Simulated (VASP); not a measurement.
# How long does r²SCAN take for NiO?

The system is a crystal of composition NiO. A run at the r²SCAN level (2 atoms, 12×12×7 k mesh) finished in 4.8 min in VASP, with 1 MPI rank on an AMD EPYC (Zen 5). Every run below took under ten minutes.

Starting cell: 2 atoms, space group P4/mmm, edges of 2.688, 2.688 and 3.240 Å, angles of 90°, 11.70 Å³ per atom. Relaxation of cell and atoms, computed with VASP 6.6.1. Settings: plane waves to 600 eV with PAW (Ni, O); a 20×20×18 k mesh; no spin polarisation. PBE took 9.1 min with 1 MPI rank on an Intel Xeon Platinum 8481C (Sapphire Rapids). Result: relaxed volume 11.49 Å³/atom, no gap.

Another cell: 2 atoms, space group P4/mmm, edges of 2.845, 2.845 and 4.931 Å, angles of 90°, 19.95 Å³ per atom. Single point with forces and stress, run with VASP 6.6.1. Settings: plane waves to 660 eV with PAW (Ni, O); a 12×12×7 k mesh; no spin polarisation. r²SCAN took 4.8 min with 1 MPI rank on an AMD EPYC (Zen 5). Result: no gap, pressure −21.3 GPa.

The time of r²SCAN includes a first step with PBE, which took 79 s.

Each step of the r²SCAN run was launched with `mpirun -np 1 vasp_std > vasp.out`.

Each time is the wall time of a single run on a shared host, where other jobs can slow it. The results hold for the settings shown, and need not be converged.
